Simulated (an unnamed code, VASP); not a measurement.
Ge2S2: results and run times by method

The system is a slab of composition Ge2S2. A run at the HSE06 level (4 atoms, 4×6×1 k mesh) took 75 s in the unnamed code, on one NVIDIA H100 GPU and 2 threads of an AMD EPYC 7R13 (Zen 3).

Cell: 4 atoms, edges of 4.685, 3.539 and 28.279 Å, angles of 90°. Single points with forces and stress, run with the unnamed code. Settings: no spin polarisation.

Method  Basis        k mesh  Gap (eV)  Largest force (eV/Å)  Wall time  Hardware                                            Notes
PBE     PAW, 420 eV  4×6×1   1.78      0.269                 4.6 s      4 threads, Arm Neoverse V1                          also fields on a grid
r²SCAN  PAW, 500 eV  6×8×1   2.06      0.001                 22 s       2 threads, AMD EPYC 7R13 (Zen 3)                    also bands on a path
HSE06   PAW, 420 eV  4×6×1   2.51      0.026                 75 s       1 × NVIDIA H100 + 2 threads, AMD EPYC 7R13 (Zen 3)  also bands on a path

No ratio to PBE is drawn for r²SCAN or HSE06, since the runs differ in hardware and settings. The gap is 0.73 eV wider with HSE06 than with PBE.

The cell is the same as above. Single points with forces and stress, run with VASP 6.6.1. Settings: no spin polarisation. Each one ran with 1 MPI rank on an AMD EPYC (Zen 5).

Method  Basis                  k mesh  Gap (eV)  Largest force (eV/Å)  Notes
PBE     PAW (Ge_d, S), 410 eV  6×8×1   1.77      0.275
r²SCAN  PAW (Ge_d, S), 450 eV  6×8×1   2.06      0.011
HSE06   PAW (Ge_d, S), 410 eV  4×6×1   2.51      0.033                 also fields on a grid

Each step of the HSE06 (VASP) run was launched with:
    mpirun -np 1 vasp_std > vasp.out

Each time is the wall time of a single run on a host shared with other jobs, which makes it rough. Other jobs may have used the GPU too. The unnamed code was a development build of December 2026, and later builds may differ in speed. Gaps lie between the cell's highest filled and lowest empty level on the k mesh. The results hold for the settings shown, and need not be converged.
